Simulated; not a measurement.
# Timings for C3H6ClK: HF and r²SCAN

C3H6ClK has 11 atoms, and is taken here as neutral and with spin multiplicity 1. A run at the r²SCAN-D4/def2-SVP level (114 basis functions) finished in 3.3 s, on 2 threads of an Arm Neoverse V1. Every run below took under ten seconds.

Neighbour distances include: K–Cl 2.75 Å, K–C 2.61 Å, C–Cl 1.86 Å, C–C 1.52 Å. Single points, computed with an electronic-structure code. Each one ran with 2 threads of an Arm Neoverse V1.

| Method | Basis | Energy (hartree) | Wall time | Notes |
| --- | --- | --- | --- | --- |
| r²SCAN-D4 | def2-SVP (114 functions) | −1177.58730 | 3.3 s | no search from other starts |
| HF | STO-3G (43 functions) | −1163.35617 | 0.22 s |  |

No cost ratio is given, since the runs differ in settings.

The r²SCAN-D4/def2-SVP run was launched with `dft run input.yaml --threads 2 --pin off --max-ram 4350MiB --events-out events.jsonl --progress --plain --runs-dir runs`.

Each time is the wall time of a single run on a host shared with other jobs, which makes it rough. The program was a development build of December 2026, and later builds may differ in speed. Unless noted, its times include a search for a lower state from other starts. Results belong to these settings; their convergence is not shown here.
